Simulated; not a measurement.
# CHBIn: results and run times by method

CHBIn (SMILES B=[C][In]) has 4 atoms, and is taken here as neutral and with spin multiplicity 2. A run at the r²SCAN-D4/def2-SVP level (59 basis functions) needed 43 s, on 1 thread of an AMD EPYC (Zen 3). Every run below took under a minute.

Neighbour distances: In–C 2.25 Å, B–C 1.38 Å, B–H 1.16 Å. Single points, run with an electronic-structure code. Settings: unrestricted. Each one ran with 1 thread of an AMD EPYC (Zen 3).
- r²SCAN-D4 (def2-SVP, 59 functions; no search from other starts; core potential): 43 s; energy −253.54331 hartree
- HF (STO-3G, 38 functions): 39 s; energy −5745.05790 hartree

No ratio is drawn from the two times, since the runs differ in settings. ⟨S²⟩ of the unrestricted determinant reaches 0.98, against 0.75 for a pure spin state. A busy host probably lengthened the run of HF/STO-3G.

The r²SCAN-D4/def2-SVP run was launched with `dft run input.yaml --threads 1 --pin off --max-ram 2610MiB --events-out events.jsonl --progress --plain --runs-dir runs`.

Each time is the wall time of a single run on a host shared with other jobs, which makes it rough. The program was a development build of December 2026, and later builds may differ in speed. Unless noted, its times include a search for a lower state from other starts. The results hold for the settings shown, and need not be converged.
